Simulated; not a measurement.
# Timings for Mg3H4: PBE, CCSD(T) and more

Mg3H4 has 7 atoms, and is taken here as neutral and with spin multiplicity 1. A run at the CCSD(T)/def2-TZVPP level (152 basis functions) needed 30 s, on 4 threads of an Arm Neoverse V2, building on an earlier run. Every run below took under a minute.

Neighbour distances: Mg–Mg 2.75 to 3.41 Å, Mg–H 1.71 to 1.88 Å. Single points, run with an electronic-structure code. Each one ran with 4 threads of an Arm Neoverse V2.

| Method | Basis | Energy (hartree) | Correlation energy (hartree) | HOMO–LUMO gap (eV) | Dipole (D) | Wall time | Notes |
| --- | --- | --- | --- | --- | --- | --- | --- |
| LDA | def2-TZVP (120 functions) | −599.69772 | – | 2.85 | – | 0.50 s | no search from other starts; started from an earlier run |
| PBE-D4 | def2-TZVP (120 functions) | −602.21325 | – | 2.87 | – | 0.75 s | no search from other starts; started from an earlier run |
| B97M-V | def2-TZVP (120 functions) | −602.48603 | – | 3.11 | – | 3.5 s | no search from other starts; started from an earlier run |
| r²SCAN-D4 | def2-TZVP (120 functions) | −602.50529 | – | 3.12 | 1.99 | 2.0 s | no search from other starts; started from an earlier run; also forces |
| HF | 6-31G (47 functions) | −601.04440 | – | 8.02 | – | 0.15 s | no search from other starts |
| HSE06-D4 | def2-TZVP (120 functions) | −602.25591 | – | 3.48 | – | 1.1 s | no search from other starts; started from an earlier run |
| PBE0-D4 | def2-TZVP (120 functions) | −602.27383 | – | 4.20 | – | 1.4 s | started from an earlier run |
| ωB97M-V | def2-TZVP (120 functions) | −602.54319 | – | 7.52 | – | 3.9 s | no search from other starts; started from an earlier run |
| PBE-QIDH | def2-TZVP (120 functions) | −602.15543 | – | – | – | 1.4 s | 3 frozen orbitals; no search from other starts; started from an earlier run |
| MP2 | def2-TZVP (120 functions) | −601.73113 | −0.62019 | – | – | 0.55 s | 3 frozen orbitals; no search from other starts; started from an earlier run |
| RPA@PBE | def2-TZVP (120 functions) | −602.11666 | −1.03376 | – | – | 1.6 s | 3 frozen orbitals; no search from other starts; started from an earlier run |
| CCSD(T) | def2-TZVPP (152 functions) | −601.81038 | −0.69813 | – | – | 30 s | 3 frozen orbitals; no search from other starts; started from an earlier run |

No ratio to PBE-D4/def2-TZVP is drawn for the higher levels, because of different settings or a start from an earlier run.

The CCSD(T)/def2-TZVPP run was launched with `dft run in.yaml --threads 4 --pin off --events-out ev --progress --plain --max-ram 3916MiB`.

Times are wall-clock times, each measured once on a shared host, where other jobs can slow it. The program was a development build of December 2026, and later builds may differ in speed. Unless noted, its times include a search for a lower state from other starts. Results belong to these settings; their convergence is not shown here.
